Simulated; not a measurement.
# MgAs: results and run times by method

MgAs has 2 atoms, and is taken here with a charge of +1 and with spin multiplicity 1. A run at the CCSD(T)/def2-QZVPP level (152 basis functions) took 52 s, on 1 thread of an Arm Neoverse V2.

Neighbour distances: Mg–As 2.60 Å. Single points, computed with an electronic-structure code.

| Method | Basis | Energy (hartree) | Correlation energy (hartree) | Wall time | Hardware | Notes |
| --- | --- | --- | --- | --- | --- | --- |
| BLYP | def2-QZVPP (152 functions) | −2435.77034 | – | 41 s | 1 thread, Arm Neoverse V2 | unrestricted |
| PBE | def2-QZVPP (152 functions) | −2435.24401 | – | 35 s | 1 thread, Arm Neoverse V2 | unrestricted |
| B97M-V | def2-QZVPP (152 functions) | −2435.23460 | – | 1.8 min | 1 thread, Arm Neoverse V2 | unrestricted |
| r²SCAN | def2-QZVPP (152 functions) | −2435.66178 | – | 97 s | 1 thread, Arm Neoverse V2 | unrestricted |
| HF | def2-QZVPP (152 functions) | −2433.60827 | – | 36 s | 1 thread, Arm Neoverse V2 | unrestricted |
| B3LYP | def2-QZVPP (152 functions) | −2435.76341 | – | 46 s | 1 thread, Arm Neoverse V2 | unrestricted |
| PBE0 | def2-QZVPP (152 functions) | −2435.32153 | – | 36 s | 1 thread, Arm Neoverse V2 | unrestricted |
| ωB97M-V | def2-QZVPP (152 functions) | −2435.56139 | – | 75 s | 1 thread, Arm Neoverse V2 | unrestricted |
| B2PLYP | def2-QZVPP (152 functions) | −2435.17573 | – | 55 s | 1 thread, Arm Neoverse V2 | 19 frozen orbitals; unrestricted |
| RPA@PBE | cc-pVDZ (45 functions) | −2433.67836 | −0.17513 | 15 s | 1 thread, Arm Neoverse V1 | 19 frozen orbitals; unrestricted |
| CCSD(T) | def2-QZVPP (152 functions) | −2433.71223 | −0.15772 | 52 s | 1 thread, Arm Neoverse V2 | 19 frozen orbitals |
| full CI | cc-pVDZ (45 functions) | −2433.60465 | – | 12 s | 1 thread, Arm Neoverse V1 | 19 frozen orbitals |

No ratio to PBE/def2-QZVPP is drawn for the higher levels, because of different hardware or settings or searches for a lower state. ⟨S²⟩ of the unrestricted determinant reaches 1.42, against 0.00 for a pure spin state.

Another geometry was used too. Neighbour distances: Mg–As 2.25 Å. The geometry need not be a minimum. Single points, computed with an electronic-structure code. Each run used 1 thread of an Intel Xeon Platinum 8488C (Sapphire Rapids).

| Method | Basis | Energy (hartree) | Correlation energy (hartree) | Wall time | Notes |
| --- | --- | --- | --- | --- | --- |
| PBE | cc-pVTZ (77 functions) | −2435.21753 | – | 12 s | unrestricted |
| MP2 | cc-pVDZ (45 functions) | −2433.58309 | −0.07678 | 6.0 s | 19 frozen orbitals; unrestricted |
| MRCISD+Q(2,2) | cc-pVTZ (77 functions) | −2433.69432 | – | 8.0 s | frozen core |

No ratio to PBE/cc-pVTZ is drawn for MP2/cc-pVDZ or MRCISD+Q(2,2)/cc-pVTZ, since the runs differ in settings. ⟨S²⟩ of the unrestricted determinant reaches 1.02, against 0.00 for a pure spin state.

The CCSD(T)/def2-QZVPP run was launched with `dft run in.yaml --threads 1 --pin off --events-out ev --progress --plain --max-ram 2393MiB`.

Each time is the wall time of a single run on a host shared with other jobs, which makes it rough. The times of the program are those of a development build of December 2026. Unless noted, its times include a search for a lower state from other starts. The results hold for the settings shown, and need not be converged.
